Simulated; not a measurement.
# C7H6FN at 2 levels of theory: results, times and hardware

C7H6FN (SMILES C=Cc1cnccc1F) has 15 atoms, and is taken here as neutral and with spin multiplicity 1. A run at the r²SCAN-D4/def2-SVP level (156 basis functions) needed 10 s, on 2 threads of an AMD EPYC (Zen 3).

Neighbour distances: C–F 1.35 Å, C–N 1.32 Å, C–C 1.33 to 1.46 Å, C–H 1.08 Å. Single points, run with an electronic-structure code. Each run used 2 threads of an AMD EPYC (Zen 3).
- r²SCAN-D4 (def2-SVP, 156 functions; no search from other starts): 10 s; energy −424.37563 hartree, HOMO–LUMO gap 4.00 eV
- HF (STO-3G, 51 functions): 1.5 s; energy −417.03697 hartree

No cost ratio is given, since the runs differ in settings.

The r²SCAN-D4/def2-SVP run was launched with `dft run input.yaml --threads 2 --pin off --max-ram 5220MiB --events-out events.jsonl --progress --plain --runs-dir runs`.

Times are wall-clock times, each measured once on a host shared with other jobs, which makes it rough. The program was a development build of December 2026, and later builds may differ in speed. Unless noted, its times include a search for a lower state from other starts. The results hold for the settings shown, and need not be converged.
